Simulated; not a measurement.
How long does MP2 take for C2HClF4?

C2HClF4 (SMILES FC(Cl)C(F)(F)F) has 8 atoms, and is taken here as neutral and with spin multiplicity 3, which need not be its ground state. A run at the MP2/def2-SVP level (107 basis functions) finished in 13 s, on 1 thread of an Arm Neoverse V1.

Neighbour distances: C–Cl 1.75 Å, C–F 1.32 to 1.35 Å, C–C 1.53 Å, C–H 1.09 Å. Single points, computed with an electronic-structure code. Settings: unrestricted.

Method  Basis                     Energy (hartree)  Correlation energy (hartree)  Wall time  Hardware                                               Notes
HF      3-21G (69 functions)      −928.51971        –                             5.7 s      1 thread, Intel Xeon Platinum 8488C (Sapphire Rapids)
B3LYP   6-31G* (111 functions)    −936.09932        –                             32 s       1 thread, Intel Xeon Platinum 8488C (Sapphire Rapids)
MP2     def2-SVP (107 functions)  −933.87674        −1.10476                      13 s       1 thread, Arm Neoverse V1                              11 frozen orbitals; density fitting

No ratio to HF/3-21G is drawn for B3LYP/6-31G* or MP2/def2-SVP, since the runs differ in hardware or settings.

The MP2/def2-SVP run was launched with:
    dft run input.yaml --threads 1 --pin off --max-ram 3480MiB --events-out events.jsonl --progress --plain --runs-dir runs

Each time is the wall time of a single run on a host shared with other jobs, which makes it rough. The program was a development build of December 2026, and later builds may differ in speed. Unless noted, its times include a search for a lower state from other starts. Results belong to these settings; their convergence is not shown here.
